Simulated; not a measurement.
# Timings for W3N3: PBE, CCSD(T) and more

W3N3 has 6 atoms, and is taken here as neutral and with spin multiplicity 2. A run at the CCSD(T)/def2-SVP level (138 basis functions) finished in 7.5 min, on 4 threads of an Arm Neoverse V1, building on an earlier run.

Neighbour distances: W–W 2.39 to 2.69 Å, W–N 1.87 to 2.22 Å. Single points, computed with an electronic-structure code. Settings: unrestricted; no search from other starts; core potential; started from an earlier run. Each run used 4 threads of an Arm Neoverse V1.

| Method | Basis | Energy (hartree) | Correlation energy (hartree) | Dipole (D) | Wall time | Notes |
| --- | --- | --- | --- | --- | --- | --- |
| PBE-D4 | def2-TZVP (213 functions) | −365.56635 | – | 1.90 | 11 s | also forces |
| r²SCAN-D4 | def2-TZVP (213 functions) | −365.59988 | – | – | 52 s |  |
| CAM-B3LYP-D4 | def2-TZVP (213 functions) | −365.26600 | – | – | 43 s |  |
| PBE0-D4 | def2-TZVP (213 functions) | −365.33463 | – | – | 36 s |  |
| ωB97X-V | def2-TZVP (213 functions) | −365.31205 | – | – | 1.9 min |  |
| CCSD(T) | def2-SVP (138 functions) | −363.69216 | −1.55487 | – | 7.5 min | 3 frozen orbitals |

No ratio to PBE-D4/def2-TZVP is drawn for the higher levels, since the runs differ in settings. ⟨S²⟩ of the unrestricted determinant reaches 3.90, against 0.75 for a pure spin state. The T1 diagnostic reaches 0.088, so coupled cluster is less dependable here than usual.

The CCSD(T)/def2-SVP run was launched with `dft run in.yaml --threads 4 --pin off --events-out ev --progress --plain --max-ram 4787MiB`.

Each time is the wall time of a single run on a host shared with other jobs, which makes it rough. The times of the program are those of a development build of December 2026. The results hold for the settings shown, and need not be converged.
